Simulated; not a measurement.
How long does CCSD(T) take for C6H3Ga?

C6H3Ga has 10 atoms, and is taken here as neutral and with spin multiplicity 1. A run at the CCSD(T)/def2-SVP level (131 basis functions) needed 37 s, on 2 threads of an Arm Neoverse V2.

Neighbour distances: Ga–C 2.07 Å, C–C 1.21 to 1.44 Å, C–H 1.07 to 1.10 Å. Single points, run with an electronic-structure code. Hardware for each run: 2 threads of an Arm Neoverse V2.

Method   Basis                       Energy (hartree)  Correlation energy (hartree)  Wall time  Notes
MP2      def2-TZVPP (276 functions)  −2153.22265       −1.10610                      14 s       15 frozen orbitals
CCSD(T)  def2-SVP (131 functions)    −2152.62769       −1.01502                      37 s       15 frozen orbitals

No ratio is drawn from the two times, since the runs differ in settings.

Another geometry was used too. Neighbour distances: Ga–C 2.16 Å, C–C 1.20 to 1.43 Å, C–H 1.05 to 1.10 Å. Single point, run with an electronic-structure code. Settings: def2-SVP (131 functions); no search from other starts. r²SCAN-D4 took 2.6 s on 2 threads of an Arm Neoverse V2. Result: energy −2154.54252 hartree, HOMO–LUMO gap 2.66 eV.

The CCSD(T)/def2-SVP run was launched with:
    dft run input.yaml --threads 2 --pin off --max-ram 6090MiB --events-out events.jsonl --progress --plain --runs-dir runs

Times are wall-clock times, each measured once on a shared host, where other jobs can slow it. The times of the program are those of a development build of December 2026. Unless noted, its times include a search for a lower state from other starts. The results hold for the settings shown, and need not be converged.
